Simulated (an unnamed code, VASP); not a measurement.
# Cd13Zn3Se16 at 2 levels of theory: results, times and hardware

The system is an interface cell of composition Cd13Zn3Se16. A run at the HSE06+SOC level (32 atoms, 4×4×1 k mesh) finished in 6.6 min in the unnamed code, on one NVIDIA GB300 GPU and 8 threads of an Arm Neoverse V2.

Cell: 32 atoms, edges of 4.302, 4.302 and 54.969 Å, angles of 90°, 90° and 120°. Single point with forces, populations and analysis of states, run with the unnamed code. Settings: plane waves to 420 eV with PAW; a 4×4×1 k mesh; noncollinear spin. HSE06+SOC took 6.6 min on one NVIDIA GB300 GPU and 8 threads of an Arm Neoverse V2. Result: gap 1.51 eV, largest force 0.027 eV/Å.

The cell is the same as above. Single point with forces and stress, run with VASP 6.6.1. Settings: plane waves to 400 eV with PAW (Cd, Se, Zn); a 6×6×1 k mesh; no spin polarisation; PBEsol, with 1 MPI rank on an AMD EPYC (Zen 5). Result: gap 0.53 eV, largest force 0.019 eV/Å.

The HSE06+SOC run was launched with `dft run in.yaml --threads 8 --pin off --max-ram 118750MiB --runs-dir r --events-out ev --progress --plain --backend cuda --devices 0,`.

Each time is the wall time of a single run on a shared host, where other jobs can slow it. Other jobs may have used the GPU too. The unnamed code was a development build of December 2026, and later builds may differ in speed. With spin, its times can include a search for a lower state. Gaps lie between the cell's highest filled and lowest empty level on the k mesh. Results belong to these settings; their convergence is not shown here.
